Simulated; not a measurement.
# Timings for C4H6ClN: r²SCAN, CCSD(T) and more

C4H6ClN (SMILES CC(Cl)CC#N) has 12 atoms, and is taken here as neutral and with spin multiplicity 1. A run at the CCSD(T)/def2-SVP level (118 basis functions) needed 30 s, on 2 threads of an Intel Xeon at 2.5 GHz (Skylake/Cascade Lake). Every run below took under a minute.

Neighbour distances: C–Cl 1.82 Å, C–N 1.16 Å, C–C 1.46 to 1.54 Å, C–H 1.10 Å. Single points, computed with an electronic-structure code. Hardware for each run: 2 threads of an Intel Xeon at 2.5 GHz (Skylake/Cascade Lake).
- PBE0 (def2-SVPD, 175 functions; also forces): 12 s; energy −670.29254 hartree, HOMO–LUMO gap 8.58 eV, dipole 1.93 D
- MP2 (def2-TZVPP, 281 functions; 10 frozen orbitals): 22 s; energy −670.04791 hartree, correlation energy −1.04421 hartree
- CCSD(T) (def2-SVP, 118 functions; 10 frozen orbitals): 30 s; energy −669.52930 hartree, correlation energy −0.92086 hartree

No ratio to PBE0/def2-SVPD is drawn for MP2/def2-TZVPP or CCSD(T)/def2-SVP, since the runs differ in settings.

Another geometry was used too. Neighbour distances: C–Cl 1.80 Å, C–N 1.14 Å, C–C 1.44 to 1.53 Å, C–H 1.09 Å. Single point, computed with an electronic-structure code. Settings: def2-SVP (118 functions); no search from other starts. r²SCAN-D4 took 4.2 s on 2 threads of an Intel Xeon at 2.5 GHz (Skylake/Cascade Lake). Result: energy −670.51879 hartree, HOMO–LUMO gap 6.91 eV.

The CCSD(T)/def2-SVP run was launched with `dft run input.yaml --threads 2 --pin off --max-ram 5220MiB --events-out events.jsonl --progress --plain --runs-dir runs`.

Times are wall-clock times, each measured once on a host shared with other jobs, which makes it rough. The program was a development build of December 2026, and later builds may differ in speed. Unless noted, its times include a search for a lower state from other starts. The results hold for the settings shown, and need not be converged.
